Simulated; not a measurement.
The cost of calculations on Si30O

The system is a supercell of composition Si30O. A run at the HSE06 level (31 atoms, 1×1×1 shifted k mesh) took 34 s, on 8 threads of an Intel Xeon Platinum 8488C (Sapphire Rapids), building on an earlier run. Every run below took under a minute.

Cell: 31 atoms, edges of 9.474 Å, angles of 109.5°, 21.12 Å³ per atom. Single points with forces, computed with an electronic-structure code. Settings: a 1×1×1 shifted k mesh; spin-polarised; total moment held. Hardware for each run: 8 threads of an Intel Xeon Platinum 8488C (Sapphire Rapids).

Method  Basis                         Gap (eV)  Largest force (eV/Å)  Net moment (μB)  Wall time  Notes
PBE     PAW (an earlier set), 550 eV  0.06      0.023                 2.00             5.1 s
r²SCAN  PAW (an earlier set), 500 eV  0.40      0.269                 2.00             8.1 s
HSE06   PAW (an earlier set), 420 eV  0.74      0.333                 2.00             34 s       started from an earlier run; also populations, field gradients and analysis of states

No ratio to PBE is drawn for r²SCAN or HSE06, since the runs differ in settings. At one k point in this cell, the results of HSE06 may be off.

The HSE06 run was launched with:
    dft run input.yaml --threads 8 --pin off --max-ram 18841MiB --backend cpu --events-out ev --progress --plain --runs-dir out

Times are wall-clock times, each measured once on a host shared with other jobs, which makes it rough. The times of the program are those of a development build of December 2026. With spin, its times can include a search for a lower state. Gaps lie between the cell's highest filled and lowest empty level on the k mesh. The 1×1×1 mesh is coarse, and a denser one would cost more. Results belong to these settings; their convergence is not shown here.
